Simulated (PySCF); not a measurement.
Timings for C4H2N2SSe: ωB97X-D and B3LYP

C4H2N2SSe (SMILES N#Cc1nscc1[SeH]) has 10 atoms, and is taken here as neutral and with spin multiplicity 1. A run at the B3LYP/def2-SVP level (144 basis functions) needed 8.8 s in PySCF, on 1 thread of an Arm Neoverse V2.

Neighbour distances include: C–Se 1.90 Å, N–S 1.61 Å, C–S 1.71 Å, C–N 1.15 to 1.31 Å. NMR calculation with field gradients, run with PySCF 2.14.0 (with in-house routines). Settings: pcSseg-1 (177 functions); density fitting; continuum solvent, benzene. ωB97X-D took 32 s on 1 thread of an Arm Neoverse V2. Result: mean C shielding 45.7 ppm, mean H shielding 25.04 ppm, HOMO–LUMO gap 8.26 eV.

The geometry is the same as above. Single point, computed with PySCF 2.14.0 (with in-house routines). Settings: def2-SVP (144 functions); density fitting; continuum solvent, benzene. B3LYP took 8.8 s on 1 thread of an Arm Neoverse V2. Result: energy −3062.26237 hartree, HOMO–LUMO gap 4.46 eV, dipole 4.81 D.

Times are wall-clock times, each measured once on a shared host, where other jobs can slow it. Results belong to these settings; their convergence is not shown here.
